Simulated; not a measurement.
# What LDA and CCSD(T) cost for CH3FGaI

CH3FGaI (SMILES F[CH2][GaH][I]) has 7 atoms, and is taken here as neutral and with spin multiplicity 1. A run at the CCSD(T)/def2-TZVPP level (202 basis functions) took 2.1 min, on 4 threads of an Arm Neoverse V1. Every run below took under five minutes.

Neighbour distances include: Ga–I 2.50 Å, Ga–C 1.98 Å, C–F 1.39 Å, Ga–H 1.56 Å. Single points, computed with an electronic-structure code. Settings: core potential. Each run used 4 threads of an Arm Neoverse V1.

| Method | Basis | Energy (hartree) | Correlation energy (hartree) | HOMO–LUMO gap (eV) | Dipole (D) | Wall time | Notes |
| --- | --- | --- | --- | --- | --- | --- | --- |
| LDA | def2-TZVPP (202 functions) | −2357.95424 | – | 3.64 | – | 1.0 s |  |
| revPBE-D4 | def2-TZVPP (202 functions) | −2362.27741 | – | 3.83 | – | 1.6 s |  |
| B97M-V | def2-TZVPP (202 functions) | −2361.98738 | – | 4.16 | – | 7.5 s |  |
| r²SCAN-D4 | def2-TZVPP (202 functions) | −2362.45079 | – | 4.27 | 0.43 | 3.7 s | also forces |
| HSE06-D4 | def2-TZVPP (202 functions) | −2362.02221 | – | 4.92 | – | 2.9 s |  |
| LC-ωPBE | def2-TZVPP (202 functions) | −2362.11630 | – | 10.28 | – | 2.1 s |  |
| PBE0-D4 | def2-TZVPP (202 functions) | −2362.03084 | – | 5.67 | – | 2.6 s |  |
| PBE-QIDH | def2-TZVPP (202 functions) | −2361.51852 | – | – | – | 4.6 s | 15 frozen orbitals |
| MP2 | def2-QZVPP (375 functions) | −2360.70006 | −1.59280 | – | – | 14 s | 15 frozen orbitals |
| RPA@PBE | def2-TZVPP (202 functions) | −2360.61261 | −1.61786 | – | – | 4.2 s | 15 frozen orbitals |
| CCSD(T) | def2-TZVPP (202 functions) | −2360.21439 | −1.15466 | – | – | 2.1 min | 15 frozen orbitals |

With matching settings and hardware, PBE-QIDH/def2-TZVPP took about 4.6 times as long as LDA/def2-TZVPP, RPA@PBE/def2-TZVPP about 4.2 times and CCSD(T)/def2-TZVPP about 120 times. No ratio to LDA/def2-TZVPP is drawn for r²SCAN-D4/def2-TZVPP or MP2/def2-QZVPP, since the runs differ in settings.

The CCSD(T)/def2-TZVPP run was launched with `dft run in.yaml --threads 4 --pin off --events-out ev --progress --plain --max-ram 10444MiB`.

Each time is the wall time of a single run on a host shared with other jobs, which makes it rough. The program was a development build of December 2026, and later builds may differ in speed. Unless noted, its times include a search for a lower state from other starts. Results belong to these settings; their convergence is not shown here.
